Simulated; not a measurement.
Li21: results and run times by method

Li21 has 21 atoms, and is taken here with a charge of +1 and with spin multiplicity 1. A run at the RPA@PBE/def2-TZVP level (294 basis functions) finished in 30 s, on 4 threads of an Arm Neoverse V1, building on an earlier run. Every run below took under a minute.

Neighbour distances: Li–Li 2.57 to 3.19 Å. Single points, run with an electronic-structure code. Settings: def2-TZVP (294 functions); no search from other starts; started from an earlier run. Each run used 4 threads of an Arm Neoverse V1.

Method   Energy (hartree)  Correlation energy (hartree)  HOMO–LUMO gap (eV)  Wall time  Notes
PBE      −157.45426        –                             0.99                11 s       also forces
r²SCAN   −157.79949        –                             1.09                20 s
HF       −156.31847        –                             4.44                6.5 s
PBE0     −157.53243        –                             1.86                16 s
ωB97X-V  −157.76318        –                             4.37                42 s
B2PLYP   −157.70339        –                             –                   25 s       no frozen orbitals
MP2      −157.33315        −1.01469                      –                   14 s       no frozen orbitals
RPA@PBE  −158.29600        −2.03680                      –                   30 s       no frozen orbitals

No ratio to PBE is drawn for the higher levels, since the runs differ in settings.

The RPA@PBE run was launched with:
    dft run in.yaml --threads 4 --pin off --events-out ev --progress --plain --max-ram 4787MiB

Times are wall-clock times, each measured once on a host shared with other jobs, which makes it rough. The times of the program are those of a development build of December 2026. The results hold for the settings shown, and need not be converged.
